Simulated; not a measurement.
# Timings for C3H8AlK: HF and r²SCAN

C3H8AlK has 13 atoms, and is taken here as neutral and with spin multiplicity 1. A run at the r²SCAN-D4/def2-SVP level (124 basis functions) took 6.3 s, on 2 threads of an Arm Neoverse N1. Every run below took under ten seconds.

Neighbour distances include: K–Al 3.14 Å, K–C 2.85 to 3.04 Å, Al–C 2.02 Å, C–C 1.34 to 1.50 Å. Single points, computed with an electronic-structure code. Hardware for each run: 2 threads of an Arm Neoverse N1.

| Method | Basis | Energy (hartree) | Wall time | Notes |
| --- | --- | --- | --- | --- |
| r²SCAN-D4 | def2-SVP (124 functions) | −961.07794 | 6.3 s | no search from other starts |
| HF | STO-3G (45 functions) | −948.91301 | 0.38 s |  |

No cost ratio is given, since the runs differ in settings.

The r²SCAN-D4/def2-SVP run was launched with `dft run input.yaml --threads 2 --pin off --max-ram 4350MiB --events-out events.jsonl --progress --plain --runs-dir runs`.

Each time is the wall time of a single run on a host shared with other jobs, which makes it rough. The program was a development build of December 2026, and later builds may differ in speed. Unless noted, its times include a search for a lower state from other starts. Results belong to these settings; their convergence is not shown here.
